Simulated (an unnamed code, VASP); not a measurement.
# The cost of calculations on Cs8Sc2Pb6Br24

The system is a supercell of composition Cs8Sc2Pb6Br24. A run at the HSE06 level (40 atoms, 1×1×1 shifted k mesh) finished in 64 s in the unnamed code, on one NVIDIA GB300 GPU and 8 threads of an Arm Neoverse V2.

Cell: 40 atoms, edges of 11.763 Å, angles of 90°, 40.69 Å³ per atom. Single points with forces, populations and analysis of states, run with the unnamed code. Settings: a 1×1×1 shifted k mesh; spin-polarised; symmetry off. Hardware for each run: one NVIDIA GB300 GPU and 8 threads of an Arm Neoverse V2.

| Method | Basis | Gap (eV) | Largest force (eV/Å) | Net moment (μB) | Wall time |
| --- | --- | --- | --- | --- | --- |
| r²SCAN | PAW, 500 eV | 0.22 | 0.222 | 2.00 | 14 s |
| HSE06 | PAW, 420 eV | – | 0.311 | – | 64 s |

No cost ratio is given, since the runs differ in settings. At one k point in this cell, the results of HSE06 may be off.

Cell: 40 atoms, edges of 11.763 Å, angles of 90°, 40.69 Å³ per atom. Its atoms' positions may differ from those above. Single points with forces and stress, computed with VASP 6.6.1. Settings: a 1×1×1 shifted k mesh; no spin polarisation; symmetry off. Each one ran with 1 MPI rank on an AMD EPYC (Zen 5).

| Method | Basis | Pressure (GPa) | Largest force (eV/Å) | Notes |
| --- | --- | --- | --- | --- |
| PBEsol | PAW (Br, Cs_sv, Pb_d, Sc_sv), 400 eV | −0.9 | 0.058 | also fields on a grid |
| r²SCAN | PAW (Br, Cs_sv, Pb_d, Sc_sv), 440 eV | −0.1 | 0.162 |  |

The HSE06 run was launched with `dft run in.yaml --threads 8 --pin off --max-ram 118750MiB --runs-dir r --events-out ev --progress --plain --backend cuda --devices 0,`.

Times are wall-clock times, each measured once on a host shared with other jobs, which makes it rough. Other jobs may have used the GPU too. The times of the unnamed code are those of a development build of December 2026. With spin, its times can include a search for a lower state. Gaps lie between the cell's highest filled and lowest empty level on the k mesh. Results belong to these settings; their convergence is not shown here.
